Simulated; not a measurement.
CH6BKSi at 2 levels of theory: results, times and hardware

CH6BKSi has 10 atoms, and is taken here as neutral and with spin multiplicity 1. A run at the r²SCAN-D4/def2-SVP level (100 basis functions) finished in 1.9 s, on 2 threads of an Arm Neoverse V2. Every run below took under ten seconds.

Neighbour distances include: K–Si 3.19 Å, K–C 2.86 Å, K–B 3.14 Å, Si–C 1.81 Å. Single points, computed with an electronic-structure code. Hardware for each run: 2 threads of an Arm Neoverse V2.

Method     Basis                     Energy (hartree)  Wall time  Notes
r²SCAN-D4  def2-SVP (100 functions)  −955.63545        1.9 s      no search from other starts
HF         STO-3G (38 functions)     −943.89884        0.14 s

No cost ratio is given, since the runs differ in settings.

The r²SCAN-D4/def2-SVP run was launched with:
    dft run input.yaml --threads 2 --pin off --max-ram 4350MiB --events-out events.jsonl --progress --plain --runs-dir runs

Each time is the wall time of a single run on a shared host, where other jobs can slow it. The times of the program are those of a development build of December 2026. Unless noted, its times include a search for a lower state from other starts. The results hold for the settings shown, and need not be converged.
